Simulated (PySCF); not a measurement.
How long does PBE0 take for C5H6N2O?

C5H6N2O (SMILES COc1cccnn1) has 14 atoms, and is taken here as neutral and with spin multiplicity 1. A TDDFT calculation at the PBE0/def2-SVPD level (211 basis functions) took 32 s in PySCF, on 1 thread of an Intel Xeon Platinum 8488C (Sapphire Rapids). Every run below took under a minute.

Neighbour distances include: C–O 1.34 to 1.42 Å, N–N 1.30 Å, C–N 1.31 to 1.32 Å, C–C 1.37 to 1.41 Å. TDDFT calculations with polarisability, computed with PySCF 2.14.0 (with in-house routines). Settings: density fitting. Each one ran with 1 thread of an Intel Xeon Platinum 8488C (Sapphire Rapids).

Method  Basis                      Lowest singlet excitation (eV)  HOMO–LUMO gap (eV)  Wall time  Notes
B97-D   6-31G* (124 functions)     3.28                            2.95                18 s       1 singlet and 5 triplets; Tamm–Dancoff
PBE0    def2-SVPD (211 functions)  3.55                            5.24                32 s       6 singlets and 2 triplets

No ratio is drawn from the two times, since the runs differ in settings.

Each time is the wall time of a single run on a host shared with other jobs, which makes it rough. Results belong to these settings; their convergence is not shown here.
